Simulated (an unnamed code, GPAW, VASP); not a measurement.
The cost of calculations on BN

The system is a crystal of composition BN. A run at the G₀W₀@PBE level (4 atoms, 6×6×4 k mesh) took 2.4 min in the unnamed code, on 2 threads of an Arm Neoverse N1.

Cell: 4 atoms, space group P6_3mc, edges of 2.544, 2.544 and 4.208 Å, angles of 90°, 90° and 120°, 5.90 Å³ per atom. Single points, computed with the unnamed code. Settings: no spin polarisation.

Method      Basis                                k mesh   Gap (eV)  Pressure (GPa)  Largest force (eV/Å)  Correlation energy (eV/atom)  Wall time  Hardware                                                 Notes
PBE         PAW, 420 eV                          12×12×6  5.21      4.7             0.007                 –                             2.8 s      4 threads, Intel Xeon at 2.5 GHz (Skylake/Cascade Lake)  also forces, stress, bands on a path and fields on a grid
r²SCAN      PAW, 500 eV                          9×9×4    5.75      0.0             0.001                 –                             1.1 s      4 threads, Arm Neoverse V1                               also forces and stress
HSE06       PAW, 420 eV                          6×6×4    6.53      −4.4            0.015                 –                             5.3 s      4 threads, Arm Neoverse V1                               also forces and stress
HSE06       PAW, 420 eV                          9×9×4    6.53      −4.5            0.012                 –                             92 s       4 threads, Intel Xeon at 2.5 GHz (Skylake/Cascade Lake)  also forces, stress and bands on a path
RPA@PBE     norm-conserving potentials, 1240 eV  6×6×4    –         –               –                     −7.056                        4.2 min    1 × NVIDIA H100 + 2 threads, AMD EPYC 7R13 (Zen 3)       response to 329 eV, extrapolated
G₀W₀@HSE06  PAW, 420 eV                          6×6×4    7.17      –               –                     –                             72 s       2 threads, Arm Neoverse N1                               88 empty bands; screening to 140 eV; contour deformation
G₀W₀@LDA    PAW, 420 eV                          6×6×4    6.65      –               –                     –                             41 s       2 threads, Arm Neoverse N1                               88 empty bands; screening to 140 eV; contour deformation
G₀W₀@PBE    PAW, 420 eV                          6×6×4    6.84      –               –                     –                             2.4 min    2 threads, Arm Neoverse N1                               162 empty bands; screening to 210 eV; contour deformation

No ratio to PBE is drawn for the higher levels, since the runs differ in hardware or settings. The 7.17 eV of G₀W₀@HSE06 is a quasiparticle gap; its starting point has 6.53 eV.

Starting cell: 4 atoms, space group P6_3mc, edges of 2.536, 2.536 and 4.199 Å, angles of 90°, 90° and 120°, 5.85 Å³ per atom. Relaxations of cell and atoms, run with VASP 6.6.1. Settings: plane waves to 600 eV with PAW (B, N); no spin polarisation.

Method  k mesh   Relaxed volume (Å³/atom)  Gap (eV)  Hardware
RPBE    12×12×6  6.06                      5.31      1 MPI rank, Intel Xeon Platinum 8375C (Ice Lake)
r²SCAN  12×12×6  5.91                      5.72      1 MPI rank, Intel Xeon Platinum 8375C (Ice Lake)
HSE06   5×5×3    5.84                      7.36      1 MPI rank, Intel Xeon

The cell relaxes to 5.91 Å³ per atom with r²SCAN, against 6.06 with RPBE. r²SCAN includes a first step with PBE. HSE06 includes a first relaxation with PBE.

Another cell: 4 atoms, space group P6_3mc, edges of 2.554, 2.554 and 4.227 Å, angles of 90°, 90° and 120°, 5.97 Å³ per atom. Single points, run with VASP 6.6.1. Settings: no spin polarisation.

Method    Basis                     k mesh   Gap (eV)  Pressure (GPa)  Largest force (eV/Å)  Hardware                                         Notes
PBE       PAW (B, N), 520 eV        12×12×6  5.20      0.2             0.014                 1 MPI rank, Intel Xeon 6975P-C (Granite Rapids)  also forces and stress
QSGW@PBE  PAW (B_GW, N_GW), 500 eV  3×3×2    7.64      –               –                     4 MPI ranks, AMD EPYC 7R13 (Zen 3)               160 bands; screening to 200 eV; 5 iterations; PRECFOCK = Fast
evGW@PBE  PAW (B_GW, N_GW), 500 eV  3×3×2    7.28      –               –                     4 MPI ranks, AMD EPYC 7R13 (Zen 3)               160 bands; screening to 200 eV; 4 iterations; PRECFOCK = Fast

The 7.64 eV of QSGW@PBE is a quasiparticle gap; its starting point has 5.15 eV.

The cell is the same as just above. Single points, run with GPAW 26.7.0. Settings: no spin polarisation. Hardware for each run: 1 thread of an Intel Xeon at 2.5 GHz (Skylake/Cascade Lake).

Method    Basis        k mesh   Gap (eV)  Pressure (GPa)  Largest force (eV/Å)  Notes
PBE       PAW, 800 eV  12×12×6  5.20      −1.2            0.015                 also forces and stress
r²SCAN    PAW, 800 eV  12×12×6  5.74      −5.9            0.028                 also forces and stress
G₀W₀@PBE  PAW, 600 eV  6×6×4    6.84      –               –                     screening to 150 eV, extrapolated; plasmon pole

The gap is 0.54 eV wider with r²SCAN than with PBE. The 6.84 eV of G₀W₀@PBE is a quasiparticle gap; its starting point has 5.18 eV.

The G₀W₀@PBE (unnamed code) run was launched with:
    dft run input.yaml --threads 2 --pin off --max-ram 3686MiB --backend cpu --events-out ev --progress --plain --runs-dir out

Times are wall-clock times, each measured once on a host shared with other jobs, which makes it rough. Other jobs may have used the GPU too. The unnamed code was a development build of December 2026, and later builds may differ in speed. Gaps are read on the k mesh, which can miss the band edges. The 3×3×2 mesh is coarse, and a denser one would cost more. The results hold for the settings shown, and need not be converged.
